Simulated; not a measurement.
# The cost of calculations on C27H22N2

C27H22N2 (SMILES CN(C)c1ccc(-c2ccc(-c3ccc(-c4ccc(C#N)cc4)cc3)cc2)cc1) has 51 atoms, and is taken here as neutral and with spin multiplicity 1. A run at the PBE0-D4/def2-TZVP level (1031 basis functions) took 7.5 s, on one NVIDIA H100 GPU and 2 threads of an AMD EPYC 7R13 (Zen 3), building on an earlier run. Every run below took under ten seconds.

Neighbour distances: C–N 1.17 to 1.45 Å, C–C 1.39 to 1.48 Å, C–H 1.09 to 1.11 Å. Single points, run with an electronic-structure code. Settings: def2-TZVP (1031 functions); no search from other starts; density fitting; started from an earlier run. Each run used one NVIDIA H100 GPU and 2 threads of an AMD EPYC 7R13 (Zen 3).

| Method | Energy (hartree) | HOMO–LUMO gap (eV) | Dipole (D) | Wall time | Notes |
| --- | --- | --- | --- | --- | --- |
| PBE-D4 | −1150.62823 | 1.96 | 10.24 | 6.5 s | also forces |
| r²SCAN-D4 | −1151.39422 | 2.16 | – | 7.5 s |  |
| PBE0-D4 | −1150.71400 | 3.50 | – | 7.5 s |  |

No ratio to PBE-D4 is drawn for r²SCAN-D4 or PBE0-D4, since the runs differ in settings.

The PBE0-D4 run was launched with `dft run in.yaml --threads 2 --pin off --events-out ev --progress --plain --max-ram 31744MiB --backend cuda --devices 0, --max-vram 18GiB`.

Each time is the wall time of a single run on a shared host, where other jobs can slow it. Other jobs may have used the GPU too. The program was a development build of December 2026, and later builds may differ in speed. The results hold for the settings shown, and need not be converged.
